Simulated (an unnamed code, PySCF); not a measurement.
The cost of calculations on C3H12Si2

C3H12Si2 (SMILES C[SiH2]C(C)[SiH3]) has 17 atoms, and is taken here as neutral and with spin multiplicity 1. A run at the CCSD(T)/def2-SVP level (138 basis functions) needed 11 s in the unnamed code, on 2 threads of an AMD EPYC 9R45 (Zen 5).

Neighbour distances: Si–C 1.89 to 1.90 Å, C–C 1.55 Å, Si–H 1.49 Å, C–H 1.10 Å. Single points, run with the unnamed code. Each one ran with 2 threads of an AMD EPYC 9R45 (Zen 5).

Method   Basis                       Energy (hartree)  Correlation energy (hartree)  Wall time  Notes
MP2      def2-TZVPP (345 functions)  −699.32719        −0.79485                      6.9 s      13 frozen orbitals
CCSD(T)  def2-SVP (138 functions)    −698.94683        −0.74927                      11 s       13 frozen orbitals

No cost ratio is given, since the runs differ in settings.

Another geometry was used too. Neighbour distances: Si–C 1.90 to 1.91 Å, C–C 1.53 Å, Si–H 1.46 to 1.47 Å, C–H 1.09 to 1.10 Å. TDDFT calculation with polarisability, run with PySCF 2.14.0 (with in-house routines). Settings: def2-SVPD (204 functions); density fitting; PBE0 (6 singlets and 2 triplets). Result: lowest singlet excitation 7.29 eV, HOMO–LUMO gap 8.47 eV.

Neighbour distances: Si–C 1.90 to 1.91 Å, C–C 1.53 Å, Si–H 1.46 to 1.47 Å, C–H 1.09 to 1.10 Å. Single point, computed with the unnamed code. Settings: def2-SVP (138 functions); no search from other starts. r²SCAN-D4 took 2.2 s on 2 threads of an Intel Xeon 6975P-C (Granite Rapids). Result: energy −700.12752 hartree, HOMO–LUMO gap 7.56 eV.

The CCSD(T)/def2-SVP run was launched with:
    dft run input.yaml --threads 2 --pin off --max-ram 4350MiB --events-out events.jsonl --progress --plain --runs-dir runs

Times are wall-clock times, each measured once on a host shared with other jobs, which makes it rough. The times of the unnamed code are those of a development build of December 2026. Unless noted, its times include a search for a lower state from other starts. The results hold for the settings shown, and need not be converged.
